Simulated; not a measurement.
# Zr3O: results and run times by method

The system is a crystal of composition Zr3O. A relaxation of cell and atoms at the r²SCAN level (16 atoms, 12×12×12 k mesh) finished in 33 min, on 4 threads of an AMD EPYC 7R43 (Zen 3).

Starting cell: 16 atoms, space group R32, edges of 10.890 Å, angles of 30.1°, 17.97 Å³ per atom. Relaxations of cell and atoms, computed with an electronic-structure code. Settings: no spin polarisation.

| Method | Basis | k mesh | Relaxed volume (Å³/atom) | Gap (eV) | Wall time | Hardware | Notes |
| --- | --- | --- | --- | --- | --- | --- | --- |
| PBE | PAW, 420 eV | 12×12×12 | 18.04 | none | 6.3 min | 4 threads, Intel Xeon 6975P-C (Granite Rapids) |  |
| PBEsol | PAW, 420 eV | 6×6×6 | 17.42 | none | 6.2 min | 4 threads, Intel Xeon Platinum 8488C (Sapphire Rapids) | also fields on a grid |
| r²SCAN | PAW, 500 eV | 12×12×12 | 17.97 | none | 33 min | 4 threads, AMD EPYC 7R43 (Zen 3) |  |

No ratio to PBE is drawn for r²SCAN, since the runs differ in hardware and settings.

The r²SCAN run was launched with `dft run input.yaml --threads 4 --pin off --max-ram 10240MiB --backend cpu --events-out ev --progress --plain --runs-dir out`.

Each time is the wall time of a single run on a shared host, where other jobs can slow it. The program was a development build of December 2026, and later builds may differ in speed. Results belong to these settings; their convergence is not shown here.
